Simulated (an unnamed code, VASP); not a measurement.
# BaCd2Sb2: results and run times by method

The system is a crystal of composition BaCd2Sb2. A run at the r²SCAN level (5 atoms, 9×9×4 k mesh) needed 9.5 min in VASP, with 1 MPI rank on an Intel Xeon (Emerald Rapids).

Cell: 5 atoms, space group P-3m1, edges of 4.831, 4.831 and 8.159 Å, angles of 90°, 90° and 120°, 32.99 Å³ per atom. Single points with forces and stress, run with VASP 6.6.1. Settings: no spin polarisation.
- LDA (plane waves to 500 eV with PAW (Ba_sv, Cd, Sb); 9×9×4 mesh; also fields on a grid): 1.9 min with 1 MPI rank on an Intel Xeon (Emerald Rapids); no gap, pressure −3.0 GPa, largest force 0.114 eV/Å
- PBEsol (plane waves to 500 eV with PAW (Ba_sv, Cd, Sb); 12×12×4 mesh): 3.8 min with 1 MPI rank on an Intel Xeon; no gap, pressure −1.5 GPa, largest force 0.021 eV/Å
- r²SCAN (plane waves to 550 eV with PAW (Ba_sv, Cd, Sb); 9×9×4 mesh; also fields on a grid): 9.5 min with 1 MPI rank on an Intel Xeon (Emerald Rapids); gap 0.14 eV, pressure 0.0 GPa, largest force 0.018 eV/Å

No ratio to LDA is drawn for r²SCAN, since the runs differ in settings. The time of r²SCAN includes a first step with PBE, which took 2.4 min.

Starting cell: 5 atoms, space group P-3m1, edges of 4.774, 4.774 and 7.948 Å, angles of 90°, 90° and 120°, 31.38 Å³ per atom. Relaxation of cell and atoms, run with the unnamed code. Settings: plane waves to 500 eV with PAW; a 6×6×4 k mesh; no spin polarisation; r²SCAN+rVV10. Result: relaxed volume 32.13 Å³/atom, gap 0.25 eV.

Each step of the r²SCAN run was launched with `mpirun -np 1 vasp_std > vasp.out`.

Times are wall-clock times, each measured once on a host shared with other jobs, which makes it rough. Gaps are read on the k mesh, which can miss the band edges. Results belong to these settings; their convergence is not shown here.
